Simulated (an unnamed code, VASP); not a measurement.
# The cost of calculations on Ge44H34

The system is a wire of composition Ge44H34. A run at the HSE06 level (78 atoms, 1×1×2 k mesh) needed 3.3 min in the unnamed code, on one NVIDIA GB300 GPU and 8 threads of an Arm Neoverse V2.

Cell: 78 atoms, edges of 21.800, 21.800 and 9.830 Å, angles of 90°. Single point with forces, populations and analysis of states, computed with the unnamed code. Settings: plane waves to 420 eV with PAW; a 1×1×2 k mesh; no spin polarisation. HSE06 took 3.3 min on one NVIDIA GB300 GPU and 8 threads of an Arm Neoverse V2. Result: gap 2.73 eV, largest force 0.250 eV/Å.

The cell is the same as above. Single point with forces and stress, run with VASP 6.6.1. Settings: plane waves to 520 eV with PAW (Ge_d, H); a 1×1×3 k mesh; no spin polarisation; PBEsol on one NVIDIA H100 GPU and 1 MPI rank on an AMD EPYC 7R13 (Zen 3). Result: gap 2.03 eV, largest force 0.031 eV/Å.

A busy host probably lengthened the run of PBEsol.

The HSE06 run was launched with `dft run in.yaml --threads 8 --pin off --max-ram 118750MiB --runs-dir r --events-out ev --progress --plain --backend cuda --devices 0,`.

Each time is the wall time of a single run on a host shared with other jobs, which makes it rough. Other jobs may have used the GPU too. The times of the unnamed code are those of a development build of December 2026. Gaps lie between the cell's highest filled and lowest empty level on the k mesh. Results belong to these settings; their convergence is not shown here.
